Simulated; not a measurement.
# The cost of calculations on C8H8

C8H8 has 16 atoms, and is taken here with a charge of +1 and with spin multiplicity 2. A run at the CCSD(T)/def2-TZVPP level (360 basis functions) needed 1.7 min, on one NVIDIA H100 GPU and 2 threads of an AMD EPYC 7R13 (Zen 3). Every run below took under five minutes.

Neighbour distances: C–C 1.38 to 1.57 Å, C–H 1.08 to 1.09 Å. Single points, computed with an electronic-structure code. Settings: unrestricted. Hardware for each run: one NVIDIA H100 GPU and 2 threads of an AMD EPYC 7R13 (Zen 3).

| Method | Basis | Energy (hartree) | Correlation energy (hartree) | Wall time | Notes |
| --- | --- | --- | --- | --- | --- |
| PBE-D4 | def2-TZVPP (360 functions) | −309.02791 | – | 6.0 s |  |
| r²SCAN-D4 | def2-TZVPP (360 functions) | −309.24333 | – | 5.5 s |  |
| B3LYP-D4 | def2-TZVPP (360 functions) | −309.45212 | – | 12 s |  |
| PBE0-D4 | def2-TZVPP (360 functions) | −309.06137 | – | 6.0 s |  |
| ωB97M-V | def2-TZVPP (360 functions) | −309.28784 | – | 22 s |  |
| B2PLYP | def2-TZVPP (360 functions) | −309.13826 | – | 9.5 s | 8 frozen orbitals |
| MP2 | def2-QZVPP (696 functions) | −308.69607 | −1.28087 | 16 s | 8 frozen orbitals |
| CCSD(T) | def2-TZVPP (360 functions) | −308.72279 | −1.32034 | 1.7 min | 8 frozen orbitals |

No ratio to PBE-D4/def2-TZVPP is drawn for the higher levels, because of different settings or searches for a lower state.

The CCSD(T)/def2-TZVPP run was launched with `dft run in.yaml --threads 2 --pin off --events-out ev --progress --plain --max-ram 20480MiB --backend cuda --devices 0, --max-vram 18GiB`.

Times are wall-clock times, each measured once on a shared host, where other jobs can slow it. Other jobs may have used the GPU too. The times of the program are those of a development build of December 2026. Unless noted, its times include a search for a lower state from other starts. The results hold for the settings shown, and need not be converged.
